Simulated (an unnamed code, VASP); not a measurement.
# How long does r²SCAN take for Rh3Pt?

The system is a crystal of composition Rh3Pt. A relaxation of cell and atoms at the r²SCAN level (4 atoms, 7×7×7 k mesh) needed 14 min in VASP, with 1 MPI rank on a virtual AMD Turin.

Starting cell: 4 atoms, space group Fm-3m, edges of 4.344 Å, angles of 60°, 14.49 Å³ per atom. Relaxation of cell and atoms, computed with VASP 6.6.1. Settings: plane waves to 550 eV with PAW (Pt, Rh_pv); a 7×7×7 k mesh; no spin polarisation. r²SCAN took 14 min with 1 MPI rank on a virtual AMD Turin. Result: relaxed volume 14.55 Å³/atom, no gap.

The time of r²SCAN includes a first relaxation with PBE, which took 2.9 min. A busy host probably lengthened the run of r²SCAN.

Starting cell: 4 atoms, space group Fm-3m, edges of 4.380 Å, angles of 60°, 14.85 Å³ per atom. Relaxation of cell and atoms, computed with the unnamed code. Further output: fields on a grid. Settings: plane waves to 420 eV with PAW; a 14×14×14 k mesh; no spin polarisation; PBE. Result: relaxed volume 14.82 Å³/atom, no gap.

Each step of the r²SCAN run was launched with `mpirun -np 1 vasp_std > vasp.out`.

Each time is the wall time of a single run on a shared host, where other jobs can slow it. The results hold for the settings shown, and need not be converged.
